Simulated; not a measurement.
# In4P4H16: results and run times by method

In4P4H16 has 24 atoms, and is taken here as neutral and with spin multiplicity 3, which need not be its ground state. A run at the PBE0-D4/def2-SVP level (256 basis functions) finished in 48 s, on 4 threads of an Arm Neoverse V1.

Neighbour distances: In–P 2.65 Å, In–H 1.73 to 1.74 Å, P–H 1.43 Å. Single points, computed with an electronic-structure code. Settings: def2-SVP (256 functions); unrestricted; no search from other starts; core potential. Each one ran with 4 threads of an Arm Neoverse V1.

| Method | Energy (hartree) | Wall time | Notes |
| --- | --- | --- | --- |
| PBE-D4 | −2134.32260 | 61 s | started from an earlier run |
| PBE0-D4 | −2134.45220 | 48 s |  |

No cost ratio is given, since the runs differ in settings.

The PBE0-D4 run was launched with `dft run in.yaml --threads 4 --pin off --events-out ev --progress --plain --max-ram 6963MiB`.

Each time is the wall time of a single run on a shared host, where other jobs can slow it. The times of the program are those of a development build of December 2026. Results belong to these settings; their convergence is not shown here.
